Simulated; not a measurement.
# P6: results and run times by method

P6 has 6 atoms, and is taken here with a charge of +1 and with spin multiplicity 2. A run at the CCSD(T)/def2-SVP level (108 basis functions) needed 13 s, on 4 threads of an Arm Neoverse V1, building on an earlier run. Every run below took under a minute.

Neighbour distances: P–P 2.16 to 2.36 Å. Single points, run with an electronic-structure code. Settings: unrestricted; no search from other starts; started from an earlier run. Each run used 4 threads of an Arm Neoverse V1.

| Method | Basis | Energy (hartree) | Correlation energy (hartree) | Wall time | Notes |
| --- | --- | --- | --- | --- | --- |
| PBE-D4 | def2-TZVP (222 functions) | −2047.03658 | – | 6.5 s | also forces |
| r²SCAN-D4 | def2-TZVP (222 functions) | −2047.78153 | – | 17 s |  |
| LC-ωPBE | def2-TZVP (222 functions) | −2047.22583 | – | 19 s |  |
| PBE0-D4 | def2-TZVP (222 functions) | −2047.17458 | – | 15 s |  |
| r²SCAN0-D4 | def2-TZVP (222 functions) | −2047.73871 | – | 49 s |  |
| PBE-QIDH | def2-TZVP (222 functions) | −2046.61654 | – | 20 s | 30 frozen orbitals |
| MP2 | def2-TZVP (222 functions) | −2045.02138 | −0.80810 | 8.5 s | 30 frozen orbitals |
| CCSD(T) | def2-SVP (108 functions) | −2044.22518 | −0.74496 | 13 s | 30 frozen orbitals |

No ratio to PBE-D4/def2-TZVP is drawn for the higher levels, since the runs differ in settings. ⟨S²⟩ of the unrestricted determinant reaches 1.54, against 0.75 for a pure spin state. The T1 diagnostic reaches 0.055, so coupled cluster is less dependable here than usual.

The CCSD(T)/def2-SVP run was launched with `dft run in.yaml --threads 4 --pin off --events-out ev --progress --plain --max-ram 4787MiB`.

Times are wall-clock times, each measured once on a shared host, where other jobs can slow it. The program was a development build of December 2026, and later builds may differ in speed. Results belong to these settings; their convergence is not shown here.
